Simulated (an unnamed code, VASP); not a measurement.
# What r²SCAN cost for Sc3TlAs4

The system is a crystal of composition Sc3TlAs4. A relaxation of cell and atoms at the r²SCAN+rVV10 level (8 atoms, 6×6×4 k mesh) took 2.7 min in the unnamed code, on 4 threads of an Arm Neoverse V1.

Starting cell: 8 atoms, space group C2/m, edges of 6.797, 6.797 and 6.878 Å, angles of 100.4°, 100.4° and 33.2°, 21.33 Å³ per atom. Relaxation of cell and atoms, computed with the unnamed code. Settings: plane waves to 500 eV with PAW; a 6×6×4 k mesh; no spin polarisation. r²SCAN+rVV10 took 2.7 min on 4 threads of an Arm Neoverse V1. Result: relaxed volume 21.69 Å³/atom, no gap.

The cell is the same as at the start above. Single point with forces and stress, run with VASP 6.6.1. Settings: plane waves to 500 eV with PAW (As, Sc_sv, Tl_d); a 6×6×4 k mesh; no spin polarisation; PBEsol. Result: no gap, pressure 0.2 GPa, largest force 0.008 eV/Å.

The r²SCAN+rVV10 run was launched with `dft run input.yaml --threads 4 --pin off --max-ram 4608MiB --backend cpu --events-out ev --progress --plain --runs-dir out`.

Times are wall-clock times, each measured once on a shared host, where other jobs can slow it. The unnamed code was a development build of December 2026, and later builds may differ in speed. Results belong to these settings; their convergence is not shown here.
